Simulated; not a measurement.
# Timings for LiAlSiH5S: PBE, CCSD(T) and more

LiAlSiH5S has 9 atoms, and is taken here with a charge of +1 and with spin multiplicity 1. A run at the CCSD(T)/def2-TZVPP level (215 basis functions) needed 59 s, on 2 threads of an Arm Neoverse V1. Every run below took under a minute.

Neighbour distances include: Si–S 2.20 Å, Al–Si 2.46 Å, Li–S 2.38 Å, Li–Al 3.09 Å. Single points, run with an electronic-structure code. Settings: def2-TZVPP (215 functions). Each one ran with 2 threads of an Arm Neoverse V1.

| Method | Energy (hartree) | Correlation energy (hartree) | HOMO–LUMO gap (eV) | Wall time | Notes |
| --- | --- | --- | --- | --- | --- |
| PBE-D4 | −940.00498 | – | – | 3.3 s |  |
| r²SCAN-D4 | −940.40388 | – | – | 7.0 s |  |
| B3LYP-D4 | −940.57635 | – | – | 4.4 s |  |
| PBE0-D4 | −940.09905 | – | 5.35 | 4.6 s |  |
| ωB97M-V | −940.40785 | – | – | 16 s |  |
| CCSD(T) | −939.11528 | −0.49201 | – | 59 s | 15 frozen orbitals |

On like hardware and at like settings, r²SCAN-D4 took about 2.1 times as long as PBE-D4, ωB97M-V about 4.8 times and CCSD(T) about 18 times.

The CCSD(T) run was launched with `dft run in.yaml --threads 2 --pin off --events-out ev --progress --plain --max-ram 4352MiB`.

Times are wall-clock times, each measured once on a host shared with other jobs, which makes it rough. The times of the program are those of a development build of December 2026. Unless noted, its times include a search for a lower state from other starts. The results hold for the settings shown, and need not be converged.
